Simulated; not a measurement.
# The cost of calculations on IrPt3

IrPt3 has 4 atoms, and is taken here with a charge of −1 and with spin multiplicity 5, which need not be its ground state. A run at the RPA@PBE/def2-TZVPD level (172 basis functions) finished in 4.2 s, on 4 threads of an AMD EPYC 9R45 (Zen 5), building on an earlier run. Every run below took under a minute.

Neighbour distances: Pt–Pt 2.69 Å, Ir–Pt 2.35 to 2.44 Å. Single points, computed with an electronic-structure code. Settings: def2-TZVPD (172 functions); unrestricted; no search from other starts; core potential; started from an earlier run. Each run used 4 threads of an AMD EPYC 9R45 (Zen 5).

| Method | Energy (hartree) | Correlation energy (hartree) | Wall time | Notes |
| --- | --- | --- | --- | --- |
| BLYP-D4 | −462.48602 | – | 4.2 s |  |
| PBE-D4 | −462.70732 | – | 2.2 s |  |
| r²SCAN-D4 | −462.69720 | – | 5.5 s |  |
| HF | −458.70903 | – | 8.5 s |  |
| LC-ωPBE | −462.41834 | – | 6.5 s |  |
| PBE0-D4 | −462.42105 | – | 6.5 s |  |
| PBE-QIDH | −461.67105 | – | 19 s | no frozen orbitals |
| MP2 | −460.50654 | −1.79751 | 6.5 s | no frozen orbitals |
| RPA@PBE | −460.95014 | −2.44707 | 4.2 s | no frozen orbitals |

No ratio to PBE-D4 is drawn for the higher levels, because of a start from an earlier run. ⟨S²⟩ of the unrestricted determinant reaches 6.58, against 6.00 for a pure spin state.

The RPA@PBE run was launched with `dft run in.yaml --threads 4 --pin off --events-out ev --progress --plain --max-ram 3916MiB`.

Times are wall-clock times, each measured once on a shared host, where other jobs can slow it. The times of the program are those of a development build of December 2026. Results belong to these settings; their convergence is not shown here.
